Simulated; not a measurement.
# What PBE and r²SCAN cost for Zr5TiN6

The system is a crystal of composition Zr5TiN6. A run at the r²SCAN level (12 atoms, 12×12×4 k mesh) took 43 s, on 4 threads of an Intel Xeon 6975P-C (Granite Rapids).

Cell: 12 atoms, space group P-6m2, edges of 3.155, 3.155 and 16.318 Å, angles of 90°, 90° and 120°, 11.72 Å³ per atom. Single points with forces and stress, run with an electronic-structure code. Settings: no spin polarisation. Hardware for each run: 4 threads of an Intel Xeon 6975P-C (Granite Rapids).
- PBE (plane waves to 420 eV with PAW; 6×6×2 mesh): 1.6 s; no gap, pressure 0.1 GPa, largest force 0.024 eV/Å
- r²SCAN (plane waves to 500 eV with PAW; 12×12×4 mesh; also bands on a path, DOS, populations and fields on a grid): 43 s; no gap, pressure −1.6 GPa, largest force 0.022 eV/Å

No ratio is drawn from the two times, since the runs differ in settings.

The r²SCAN run was launched with `dft run input.yaml --threads 4 --pin off --max-ram 8192MiB --backend cpu --events-out ev --progress --plain --runs-dir out`.

Times are wall-clock times, each measured once on a shared host, where other jobs can slow it. The times of the program are those of a development build of December 2026. The results hold for the settings shown, and need not be converged.
